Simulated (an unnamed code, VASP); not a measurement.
How long does r²SCAN take for Ga3AlAs4?

The system is a crystal of composition Ga3AlAs4. A relaxation of cell and atoms at the r²SCAN level (8 atoms, 12×12×2 k mesh) needed 1.9 min in the unnamed code, on 2 threads of a virtual AMD Turin (Zen 5).

Starting cell: 8 atoms, space group P3m1, edges of 4.002, 4.002 and 13.147 Å, angles of 90°, 90° and 120°, 22.79 Å³ per atom. Relaxation of cell and atoms, run with the unnamed code. Settings: plane waves to 500 eV with PAW; a 12×12×2 k mesh; no spin polarisation. r²SCAN took 1.9 min on 2 threads of a virtual AMD Turin (Zen 5). Result: relaxed volume 22.79 Å³/atom, gap 1.10 eV.

Starting cell: 8 atoms, space group P3m1, edges of 3.992, 3.992 and 13.154 Å, angles of 90°, 90° and 120°, 22.69 Å³ per atom. Relaxation of cell and atoms, run with VASP 6.6.1. Settings: plane waves to 600 eV with PAW (Al, As, Ga_d); a 12×12×4 k mesh; no spin polarisation; PBEsol. Result: relaxed volume 22.76 Å³/atom, gap 0.59 eV.

The r²SCAN run was launched with:
    dft run input.yaml --threads 2 --pin off --max-ram 5120MiB --backend cpu --events-out ev --progress --plain --runs-dir out

Times are wall-clock times, each measured once on a host shared with other jobs, which makes it rough. The unnamed code was a development build of December 2026, and later builds may differ in speed. Gaps are read on the k mesh, which can miss the band edges. The results hold for the settings shown, and need not be converged.
